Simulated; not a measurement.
# What PBE and MP2 cost for Na8Cl8

Na8Cl8 has 16 atoms, and is taken here as neutral and with spin multiplicity 1. A run at the MP2/def2-SVP level (264 basis functions) finished in 12 s, on 4 threads of an Arm Neoverse V2, building on an earlier run.

Neighbour distances: Na–Cl 2.52 to 2.73 Å, Na–Na 3.42 to 3.64 Å. Single points, run with an electronic-structure code. Settings: no search from other starts. Hardware for each run: 4 threads of an Arm Neoverse V2.

| Method | Basis | Energy (hartree) | Correlation energy (hartree) | HOMO–LUMO gap (eV) | Wall time | Notes |
| --- | --- | --- | --- | --- | --- | --- |
| PBE-D4 | def2-SVP (264 functions) | −4976.91733 | – | 3.67 | 11 s | started from an earlier run; also forces |
| r²SCAN | def2-mTZVP (288 functions) | −4980.55451 | – | – | 24 s | also forces |
| HF | 6-31G (208 functions) | −4971.62121 | – | 10.25 | 4.9 s |  |
| B3LYP-D4 | 6-31G (208 functions) | −4980.92837 | – | 5.06 | 12 s |  |
| PBE0-D4 | def2-SVP (264 functions) | −4977.37123 | – | 5.61 | 18 s | started from an earlier run; also forces |
| MP2 | def2-SVP (264 functions) | −4971.47321 | −1.15955 | – | 12 s | 48 frozen orbitals; started from an earlier run |

On like hardware and at like settings, B3LYP-D4/6-31G took about 2.3 times as long as HF/6-31G. No ratio to HF/6-31G is drawn for PBE0-D4/def2-SVP or MP2/def2-SVP, since the runs differ in settings.

The MP2/def2-SVP run was launched with `dft run in.yaml --threads 4 --pin off --events-out ev --progress --plain --max-ram 6963MiB`.

Each time is the wall time of a single run on a shared host, where other jobs can slow it. The times of the program are those of a development build of December 2026. Results belong to these settings; their convergence is not shown here.
